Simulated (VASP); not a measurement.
# How long does r²SCAN take for Zr3ZnN3?

The system is a crystal of composition Zr3ZnN3. A run at the r²SCAN level (14 atoms, 6×6×8 k mesh) finished in 42 min in VASP, with 1 MPI rank on an Intel Xeon (Emerald Rapids).

Cell: 14 atoms, space group P6_3/m, edges of 6.931, 6.931 and 4.524 Å, angles of 90°, 90° and 120°, 13.44 Å³ per atom. Single points with forces and stress, computed with VASP 6.6.1. Settings: a 6×6×8 k mesh; no spin polarisation.

| Method | Basis | Gap (eV) | Pressure (GPa) | Largest force (eV/Å) | Wall time | Hardware | Notes |
| --- | --- | --- | --- | --- | --- | --- | --- |
| PBE | PAW (N, Zn, Zr_sv), 600 eV | none | 0.3 | 0.035 | 13 min | 1 MPI rank, AMD EPYC (Zen 5) |  |
| r²SCAN | PAW (N, Zn, Zr_sv), 660 eV | none | −1.7 | 0.119 | 42 min | 1 MPI rank, Intel Xeon (Emerald Rapids) | also fields on a grid |

No cost ratio is given, since the runs differ in hardware and settings. The time of r²SCAN includes a first step with PBE, which took 15 min.

Each step of the r²SCAN run was launched with `mpirun -np 1 vasp_std > vasp.out`.

Each time is the wall time of a single run on a shared host, where other jobs can slow it. Results belong to these settings; their convergence is not shown here.
